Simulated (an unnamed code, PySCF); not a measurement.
The cost of calculations on C6H8O

C6H8O (SMILES CCc1ccco1) has 15 atoms, and is taken here as neutral and with spin multiplicity 1.

Neighbour distances: C–O 1.35 to 1.36 Å, C–C 1.35 to 1.53 Å, C–H 1.08 to 1.10 Å. Single points, run with the unnamed code. Settings: def2-TZVPP. Each run used 8 threads of an Intel Xeon at 2.5 GHz (Skylake/Cascade Lake).

Method     Energy (hartree)  Wall time  Notes
LDA        −306.07404        9.5 s
PBE-D4     −308.39752        11 s
r²SCAN-D4  −308.60158        14 s
B3LYP-D4   −308.80210        13 s
PBE0-D4    −308.42324        12 s
ωB97M-V    −308.64719        26 s
B2PLYP     −308.51298        31 s       7 frozen orbitals

No ratio to PBE-D4 is drawn for the higher levels, because of possibly different loads on the hosts.

Neighbour distances: C–O 1.35 to 1.36 Å, C–C 1.35 to 1.53 Å, C–H 1.08 to 1.10 Å. NMR calculations, computed with PySCF 2.14.0 (with in-house routines). Settings: pcSseg-2 (364 functions); density fitting. Each one ran with 1 thread of an Arm Neoverse V1.

Method  Mean C shielding (ppm)  Mean H shielding (ppm)  HOMO–LUMO gap (eV)
KT3     91.1                    27.98                   4.68
B97-2   88.0                    27.99                   6.34

The B2PLYP/def2-TZVPP run was launched with:
    dft run input.yaml --threads 8 --pin off --max-ram 22528MiB --backend cpu --events-out ev --progress --plain --runs-dir out

Each time is the wall time of a single run on a shared host, where other jobs can slow it. The unnamed code was a development build of December 2026, and later builds may differ in speed. Unless noted, its times include a search for a lower state from other starts. Results belong to these settings; their convergence is not shown here.
